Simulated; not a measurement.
# How long does CCSD(T) take for C3H4F3N?

C3H4F3N (SMILES C=C(N)C(F)(F)F) has 11 atoms, and is taken here as neutral and with spin multiplicity 1. A run at the CCSD(T)/def2-SVP level (118 basis functions) finished in 37 s, on 2 threads of an Intel Xeon at 2.5 GHz (Skylake/Cascade Lake).

Neighbour distances include: C–F 1.34 to 1.35 Å, C–N 1.39 Å, C–C 1.34 to 1.51 Å, N–H 1.01 to 1.02 Å. Single points, computed with an electronic-structure code. Hardware for each run: 2 threads of an Intel Xeon at 2.5 GHz (Skylake/Cascade Lake).
- MP2 (def2-TZVPP, 273 functions; 7 frozen orbitals): 18 s; energy −470.32140 hartree, correlation energy −1.43230 hartree
- CCSD(T) (def2-SVP, 118 functions; 7 frozen orbitals): 37 s; energy −469.50016 hartree, correlation energy −1.17970 hartree

No ratio is drawn from the two times, since the runs differ in settings.

Another geometry was used too. Neighbour distances include: C–F 1.33 to 1.35 Å, C–N 1.38 Å, C–C 1.33 to 1.51 Å, N–H 1.01 Å. Single point, computed with an electronic-structure code. Settings: def2-SVP (118 functions); no search from other starts. r²SCAN-D4 took 3.6 s on 2 threads of an Intel Xeon at 2.5 GHz (Skylake/Cascade Lake). Result: energy −470.42024 hartree, HOMO–LUMO gap 5.04 eV.

The CCSD(T)/def2-SVP run was launched with `dft run input.yaml --threads 2 --pin off --max-ram 5220MiB --events-out events.jsonl --progress --plain --runs-dir runs`.

Times are wall-clock times, each measured once on a host shared with other jobs, which makes it rough. The times of the program are those of a development build of December 2026. Unless noted, its times include a search for a lower state from other starts. The results hold for the settings shown, and need not be converged.
